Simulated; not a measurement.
# How long does CCSD(T) take for CH2AlN?

CH2AlN has 5 atoms, and is taken here as neutral and with spin multiplicity 1. A run at the CCSD(T)/def2-TZVPP level (132 basis functions) took 12 s, on 2 threads of an Intel Xeon Platinum 8259CL (Cascade Lake). Every run below took under a minute.

Neighbour distances: Al–C 2.03 Å, C–N 1.16 Å, H–H 0.75 Å. No bond of normal length joins CAlN and H2, which come within 2.77 Å. Single points, run with an electronic-structure code. Settings: def2-TZVPP (132 functions). Hardware for each run: 2 threads of an Intel Xeon Platinum 8259CL (Cascade Lake).
- PBE-D4: 1.8 s; energy −336.21903 hartree
- r²SCAN-D4: 2.5 s; energy −336.37910 hartree
- B3LYP-D4: 1.7 s; energy −336.50473 hartree
- PBE0-D4: 2.1 s; energy −336.23781 hartree, HOMO–LUMO gap 4.62 eV
- ωB97M-V: 5.5 s; energy −336.42634 hartree
- CCSD(T) (7 frozen orbitals): 12 s; energy −335.84850 hartree, correlation energy −0.45609 hartree

On like hardware and at like settings, r²SCAN-D4 took about 1.4 times as long as PBE-D4, ωB97M-V about 3.1 times and CCSD(T) about 6.8 times.

The CCSD(T) run was launched with `dft run in.yaml --threads 2 --pin off --events-out ev --progress --plain --max-ram 4352MiB`.

Times are wall-clock times, each measured once on a host shared with other jobs, which makes it rough. The program was a development build of December 2026, and later builds may differ in speed. Unless noted, its times include a search for a lower state from other starts. The results hold for the settings shown, and need not be converged.
